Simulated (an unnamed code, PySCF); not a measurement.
# Timings for C6H10: PBE, CCSD(T) and more

C6H10 (SMILES C=C(C)C(=C)C) has 16 atoms, and is taken here as neutral and with spin multiplicity 1. A run at the CCSD(T)/def2-SVP level (134 basis functions) finished in 33 s in the unnamed code, on 2 threads of an Intel Xeon at 2.7 GHz.

Neighbour distances: C–C 1.33 to 1.50 Å, C–H 1.08 to 1.09 Å. Single points, computed with the unnamed code. Settings: def2-TZVPP. Hardware for each run: 4 threads of an Intel Xeon Platinum 8488C (Sapphire Rapids).

| Method | Energy (hartree) | Wall time | Notes |
| --- | --- | --- | --- |
| LDA | −232.48253 | 1.9 s |  |
| PBE-D4 | −234.38783 | 2.2 s |  |
| r²SCAN-D4 | −234.56036 | 3.5 s |  |
| B3LYP-D4 | −234.73951 | 3.4 s |  |
| PBE0-D4 | −234.42210 | 3.5 s |  |
| ωB97M-V | −234.58031 | 7.5 s |  |
| B2PLYP | −234.48306 | 9.1 s | 6 frozen orbitals |

At the same numerical settings on the same kind of machine, r²SCAN-D4 took about 1.6 times as long as PBE-D4, ωB97M-V about 3.4 times and B2PLYP about 4.2 times.

Another geometry was used too. Neighbour distances: C–C 1.35 to 1.51 Å, C–H 1.09 to 1.10 Å. Single points, computed with the unnamed code. Hardware for each run: 2 threads of an Intel Xeon at 2.7 GHz.

| Method | Basis | Energy (hartree) | Correlation energy (hartree) | Wall time | Notes |
| --- | --- | --- | --- | --- | --- |
| MP2 | def2-TZVPP | −234.08506 | −1.00479 | 22 s | 6 frozen orbitals |
| CCSD(T) | def2-SVP (134 functions) | −233.75467 | −0.92851 | 33 s | 6 frozen orbitals |

No cost ratio is given, since the runs differ in settings.

Another geometry was used too. Neighbour distances: C–C 1.34 to 1.50 Å, C–H 1.09 to 1.10 Å. NMR calculations, run with PySCF 2.14.0 (with in-house routines). Settings: pcSseg-1 (152 functions); density fitting; continuum solvent, acetone. Each run used 1 thread of an Intel Xeon at 2.8 GHz.

| Method | Mean C shielding (ppm) | Mean H shielding (ppm) | HOMO–LUMO gap (eV) |
| --- | --- | --- | --- |
| revPBE | 84.3 | 27.95 | 4.02 |
| CAM-B3LYP | 82.3 | 27.96 | 8.27 |

The CCSD(T)/def2-SVP run was launched with `dft run input.yaml --threads 2 --pin off --max-ram 5220MiB --events-out events.jsonl --progress --plain --runs-dir runs`.

Times are wall-clock times, each measured once on a host shared with other jobs, which makes it rough. The times of the unnamed code are those of a development build of December 2026. Unless noted, its times include a search for a lower state from other starts. Results belong to these settings; their convergence is not shown here.
